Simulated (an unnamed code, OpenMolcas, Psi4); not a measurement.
Timings for C2H4Cl: PBE, CCSD(T) and more

C2H4Cl (SMILES [CH2]CCl) has 7 atoms, and is taken here as neutral and with spin multiplicity 2. A run at the CCSD(T)/def2-TZVPP level (160 basis functions) needed 76 s in the unnamed code, on 2 threads of an Arm Neoverse V2.

Neighbour distances: C–Cl 1.83 Å, C–C 1.46 Å, C–H 1.08 to 1.09 Å. Single points, computed with the unnamed code. Settings: def2-TZVPP (160 functions); unrestricted. Each run used 2 threads of an Arm Neoverse V2.

Method     Energy (hartree)  Correlation energy (hartree)  Wall time  Notes
PBE-D4     −538.50336        –                             2.2 s
r²SCAN-D4  −538.72296        –                             5.0 s
B3LYP-D4   −538.82679        –                             2.8 s
PBE0-D4    −538.55366        –                             3.0 s
ωB97M-V    −538.72696        –                             9.5 s
CCSD(T)    −538.13214        −0.57130                      76 s       7 frozen orbitals

No ratio to PBE-D4 is drawn for the higher levels, because of different settings or searches for a lower state.

Another geometry was used too. Neighbour distances: C–Cl 1.91 Å, C–C 1.43 Å, C–H 1.07 to 1.09 Å. Single points, run with Psi4 1.11. Settings: unrestricted.

Method  Basis                     Energy (hartree)  Dipole (D)  Hardware                                              Notes
GAM     cc-pCVTZ (201 functions)  −538.83804        2.22        1 thread, Intel Xeon Platinum 8581C (Emerald Rapids)  density fitting
r²SCAN  6-311+G** (98 functions)  −538.70853        2.38        1 thread, Intel Xeon at 2.6 GHz (Ice Lake)
B3LYP   6-311+G** (98 functions)  −538.80954        2.35        1 thread, Intel Xeon at 2.6 GHz (Ice Lake)

Neighbour distances at the start: C–Cl 1.87 Å, C–C 1.46 Å, C–H 1.10 to 1.11 Å. Geometry optimisations, computed with the unnamed code. Settings: unrestricted.

Method     Basis                       Energy (hartree)  Dipole (D)  Wall time  Hardware
PBE-D4     def2-SVP (66 functions)     −538.25142        1.79        19 s       2 threads, AMD EPYC (Zen 3)
r²SCAN-D4  def2-TZVPP (160 functions)  −538.72311        2.06        42 s       4 threads, AMD EPYC (Zen 3)
B3LYP-D4   def2-TZVPP (160 functions)  −538.82715        2.07        43 s       4 threads, AMD EPYC (Zen 3)

No ratio to PBE-D4/def2-SVP is drawn for r²SCAN-D4/def2-TZVPP or B3LYP-D4/def2-TZVPP, since the runs differ in hardware and settings.

Neighbour distances: C–Cl 1.91 Å, C–C 1.43 Å, C–H 1.07 to 1.09 Å. Single points, run with OpenMolcas 26.06. Each run used 1 thread of an Arm Neoverse V1.

Method   Basis                    Energy (hartree)  Dipole (D)  Notes
SVWN5    3-21G (39 functions)     −533.87332        2.46        unrestricted; also forces
HF       def2-SVP (66 functions)  −537.30992        2.47        unrestricted; also forces
PBE0     def2-SVP (66 functions)  −538.29977        2.12        unrestricted; also forces
CCSD(T)  6-31G* (54 functions)    −537.90691        –           7 frozen orbitals; restricted open-shell

The CCSD(T)/def2-TZVPP run was launched with:
    dft run in.yaml --threads 2 --pin off --events-out ev --progress --plain --max-ram 4352MiB

Times are wall-clock times, each measured once on a shared host, where other jobs can slow it. The unnamed code was a development build of December 2026, and later builds may differ in speed. Unless noted, its times include a search for a lower state from other starts. The results hold for the settings shown, and need not be converged.
